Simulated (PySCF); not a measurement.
# What LDA and B3LYP cost for C13H21Cl

C13H21Cl (SMILES CCC=C(Cl)CC=CCC=C(C)CC) has 35 atoms, and is taken here as neutral and with spin multiplicity 1. An NMR calculation at the B3LYP/6-31G* level (242 basis functions) took 82 s in PySCF, on 1 thread of an Arm Neoverse V1. Every run below took under five minutes.

Neighbour distances: C–Cl 1.74 Å, C–C 1.32 to 1.53 Å, C–H 1.08 to 1.09 Å. NMR calculation, run with PySCF 2.14.0 (with in-house routines). Settings: 6-31G* (242 functions); density fitting. B3LYP took 82 s on 1 thread of an Arm Neoverse V1. Result: mean C shielding 120.1 ppm, mean H shielding 29.97 ppm, HOMO–LUMO gap 6.20 eV.

Another geometry was used too. Neighbour distances: C–Cl 1.73 Å, C–C 1.33 to 1.53 Å, C–H 1.09 to 1.10 Å. NMR calculation, run with PySCF 2.14.0 (with in-house routines). Settings: 6-31G* (242 functions); density fitting. LDA took 1.7 min on 1 thread of an Arm Neoverse V1. Result: mean C shielding 118.7 ppm, mean H shielding 29.17 ppm, HOMO–LUMO gap 4.39 eV.

Each time is the wall time of a single run on a host shared with other jobs, which makes it rough. The results hold for the settings shown, and need not be converged.
